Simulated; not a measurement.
# Timings for C3H7AlS: PBE, CCSD(T) and more

C3H7AlS has 12 atoms, and is taken here as neutral and with spin multiplicity 1. A run at the CCSD(T)/def2-TZVPP level (275 basis functions) took 46 s, on 4 threads of an AMD EPYC 9B45 (Zen 5). Every run below took under a minute.

Neighbour distances include: Al–S 2.46 Å, C–S 1.76 to 1.85 Å, Al–C 1.96 Å, C–C 1.32 Å. Single points, run with an electronic-structure code. Each one ran with 4 threads of an AMD EPYC 9B45 (Zen 5).

| Method | Basis | Energy (hartree) | Correlation energy (hartree) | HOMO–LUMO gap (eV) | Dipole (D) | Wall time | Notes |
| --- | --- | --- | --- | --- | --- | --- | --- |
| PBE-D4 | def2-TZVPP (275 functions) | −758.71190 | – | 3.79 | 2.28 | 1.2 s | also forces |
| r²SCAN-D4 | def2-TZVPP (275 functions) | −759.05093 | – | 4.19 | 2.30 | 1.9 s | also forces |
| B3LYP-D4 | def2-TZVPP (275 functions) | −759.24123 | – | 5.38 | 2.22 | 2.2 s | also forces |
| PBE0-D4 | def2-TZVPP (275 functions) | −758.78278 | – | 5.78 | – | 1.4 s |  |
| ωB97X-V | def2-TZVPP (275 functions) | −759.04132 | – | 10.07 | – | 3.3 s |  |
| B2PLYP | def2-TZVPP (275 functions) | −758.81805 | – | – | – | 2.5 s | 13 frozen orbitals |
| MP2 | def2-QZVPP (521 functions) | −757.98677 | −0.81434 | – | – | 10 s | 13 frozen orbitals |
| CCSD(T) | def2-TZVPP (275 functions) | −758.00157 | −0.85285 | – | – | 46 s | 13 frozen orbitals |

On like hardware and at like settings, r²SCAN-D4/def2-TZVPP took about 1.6 times as long as PBE-D4/def2-TZVPP, and B3LYP-D4/def2-TZVPP about 1.8 times. No ratio to PBE-D4/def2-TZVPP is drawn for the other higher levels, since the runs differ in settings.

The CCSD(T)/def2-TZVPP run was launched with `dft run in.yaml --threads 4 --pin off --events-out ev --progress --plain --max-ram 10444MiB`.

Each time is the wall time of a single run on a shared host, where other jobs can slow it. The program was a development build of December 2026, and later builds may differ in speed. Unless noted, its times include a search for a lower state from other starts. Results belong to these settings; their convergence is not shown here.
